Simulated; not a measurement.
The cost of calculations on CdH2O2

The system is a crystal of composition CdH2O2. A run at the r²SCAN level (10 atoms, 6×6×8 k mesh) needed 38 s, on 2 threads of an Arm Neoverse V2. Every run below took under five minutes.

Cell: 10 atoms, space group Cm, edges of 6.119, 6.119 and 3.428 Å, angles of 107°, 107° and 113.4°, 9.98 Å³ per atom. Single points with forces, stress and bands on a path, computed with an electronic-structure code. Settings: a 6×6×8 k mesh; no spin polarisation. Each one ran with 2 threads of an Arm Neoverse V2.

Method  Basis        Gap (eV)  Pressure (GPa)  Largest force (eV/Å)  Wall time
PBE     PAW, 420 eV  1.80      4.3             0.434                 18 s
r²SCAN  PAW, 500 eV  2.31      0.0             0.002                 38 s

No cost ratio is given, since the runs differ in settings.

Starting cell: 10 atoms, space group Cm, edges of 3.424, 5.684 and 6.003 Å, angles of 117.8°, 105.9° and 91.4°, 9.78 Å³ per atom. Relaxation of cell and atoms, run with an electronic-structure code. Further output: fields on a grid. Settings: plane waves to 500 eV with PAW; an 8×6×6 k mesh; no spin polarisation. r²SCAN+rVV10 took 4.4 min on 4 threads of an Arm Neoverse V1. Result: relaxed volume 9.80 Å³/atom, gap 2.26 eV.

The r²SCAN run was launched with:
    dft run input.yaml --threads 2 --pin off --max-ram 3686MiB --backend cpu --events-out ev --progress --plain --runs-dir out

Each time is the wall time of a single run on a shared host, where other jobs can slow it. The times of the program are those of a development build of December 2026. Gaps are read on the k mesh, which can miss the band edges. The results hold for the settings shown, and need not be converged.
